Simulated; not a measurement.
How long does CCSD(T) take for TaSCl3?

TaSCl3 (SMILES [S]=[Ta]([Cl])([Cl])[Cl]) has 5 atoms, and is taken here as neutral and with spin multiplicity 1. A run at the CCSD(T)/def2-TZVPP level (224 basis functions) needed 2.8 min, on 4 threads of an Arm Neoverse V1. Every run below took under five minutes.

Neighbour distances: Ta–Cl 2.27 Å, Ta–S 2.14 Å. Single points, run with an electronic-structure code. Settings: core potential. Hardware for each run: 4 threads of an Arm Neoverse V1.

Method        Basis                       Energy (hartree)  Correlation energy (hartree)  HOMO–LUMO gap (eV)  Dipole (D)  Wall time  Notes
LDA           def2-TZVPP (224 functions)  −1830.23331       –                             3.45                –           1.5 s
BLYP-D4       def2-TZVPP (224 functions)  −1836.14674       –                             3.47                –           2.6 s
B97M-V        def2-TZVPP (224 functions)  −1835.70013       –                             3.96                –           11 s
r²SCAN-D4     def2-TZVPP (224 functions)  −1836.07251       –                             3.88                1.29        7.0 s      also forces
CAM-B3LYP-D4  def2-TZVPP (224 functions)  −1836.14973       –                             7.72                –           5.0 s
HSE06-D4      def2-TZVPP (224 functions)  −1835.52032       –                             4.65                –           4.9 s
PBE0-D4       def2-TZVPP (224 functions)  −1835.55116       –                             5.42                –           4.4 s
PBE-QIDH      def2-TZVPP (224 functions)  −1835.12268       –                             –                   –           7.5 s      20 frozen orbitals
MP2           def2-QZVPP (361 functions)  −1834.06927       −1.27609                      –                   –           14 s       20 frozen orbitals
RPA@PBE       def2-TZVPP (224 functions)  −1834.42596       −1.76397                      –                   –           6.0 s      20 frozen orbitals
CCSD(T)       def2-TZVPP (224 functions)  −1833.97895       −1.23578                      –                   –           2.8 min    20 frozen orbitals

With matching settings and hardware, PBE-QIDH/def2-TZVPP took about 5.0 times as long as LDA/def2-TZVPP, RPA@PBE/def2-TZVPP about 4.0 times and CCSD(T)/def2-TZVPP about 110 times. No ratio to LDA/def2-TZVPP is drawn for r²SCAN-D4/def2-TZVPP or MP2/def2-QZVPP, since the runs differ in settings.

The CCSD(T)/def2-TZVPP run was launched with:
    dft run in.yaml --threads 4 --pin off --events-out ev --progress --plain --max-ram 10444MiB

Each time is the wall time of a single run on a shared host, where other jobs can slow it. The times of the program are those of a development build of December 2026. Unless noted, its times include a search for a lower state from other starts. The results hold for the settings shown, and need not be converged.
